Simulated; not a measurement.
What PBE and HSE06 cost for CaZnS2

The system is a crystal of composition CaZnS2. A run at the HSE06 level (4 atoms, 6×6×6 k mesh) finished in 2.4 min, on 4 threads of an Arm Neoverse V1. Every run below took under five minutes.

Cell: 4 atoms, space group R-3m, edges of 6.515 Å, angles of 34.5°, 19.78 Å³ per atom. Single points with forces, stress and bands on a path, computed with an electronic-structure code. Settings: no spin polarisation. Each run used 4 threads of an Arm Neoverse V1.

Method  Basis        k mesh  Gap (eV)  Pressure (GPa)  Largest force (eV/Å)  Wall time
PBE     PAW, 420 eV  8×8×8   2.32      0.1             0.026                 2.4 s
r²SCAN  PAW, 500 eV  8×8×8   2.83      −1.2            0.000                 6.1 s
HSE06   PAW, 420 eV  6×6×6   3.42      −0.9            0.015                 2.4 min

No ratio to PBE is drawn for r²SCAN or HSE06, since the runs differ in settings.

The HSE06 run was launched with:
    dft run input.yaml --threads 4 --pin off --max-ram 3686MiB --backend cpu --events-out ev --progress --plain --runs-dir out

Times are wall-clock times, each measured once on a host shared with other jobs, which makes it rough. The times of the program are those of a development build of December 2026. Gaps are read on the k mesh, which can miss the band edges. Results belong to these settings; their convergence is not shown here.
